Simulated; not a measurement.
The cost of calculations on Ge2SiH8O2

Ge2SiH8O2 (SMILES [OH][Ge]([OH])([SiH3])[GeH3]) has 13 atoms, and is taken here as neutral and with spin multiplicity 1. A run at the CCSD(T)/def2-TZVPP level (312 basis functions) took 8.6 s, on one NVIDIA H100 GPU and 2 threads of an AMD EPYC 7R13 (Zen 3). Every run below took under ten seconds.

Neighbour distances include: Ge–Ge 2.44 Å, Ge–Si 2.38 Å, Ge–O 1.79 Å, Ge–H 1.54 Å. Single points, run with an electronic-structure code. Hardware for each run: one NVIDIA H100 GPU and 2 threads of an AMD EPYC 7R13 (Zen 3).

Method     Basis                       Energy (hartree)  Correlation energy (hartree)  HOMO–LUMO gap (eV)  Dipole (D)  Wall time  Notes
PBE-D4     def2-TZVPP (312 functions)  −4597.95452       –                             5.05                1.76        3.7 s      also forces
r²SCAN-D4  def2-TZVPP (312 functions)  −4598.78003       –                             5.55                1.83        5.5 s      also forces
PBE0-D4    def2-TZVPP (312 functions)  −4598.09391       –                             6.97                –           5.0 s
ωB97M-V    def2-TZVPP (312 functions)  −4598.57690       –                             10.66               1.93        4.8 s      also forces
ωB97X-V    def2-TZVPP (312 functions)  −4598.41942       –                             11.09               –           3.5 s
B2PLYP     def2-TZVPP (312 functions)  −4597.93573       –                             –                   –           3.4 s      25 frozen orbitals
MP2        def2-QZVPP (602 functions)  −4595.99734       −1.70832                      –                   –           7.0 s      25 frozen orbitals
CCSD(T)    def2-TZVPP (312 functions)  −4595.39968       −1.21123                      –                   –           8.6 s      25 frozen orbitals

No ratio to PBE-D4/def2-TZVPP is drawn for the higher levels, because of different settings or a GPU on a shared host.

The CCSD(T)/def2-TZVPP run was launched with:
    dft run in.yaml --threads 2 --pin off --events-out ev --progress --plain --max-ram 22528MiB --backend cuda --devices 0, --max-vram 18GiB

Times are wall-clock times, each measured once on a host shared with other jobs, which makes it rough. Other jobs may have used the GPU too. The program was a development build of December 2026, and later builds may differ in speed. Unless noted, its times include a search for a lower state from other starts. The results hold for the settings shown, and need not be converged.
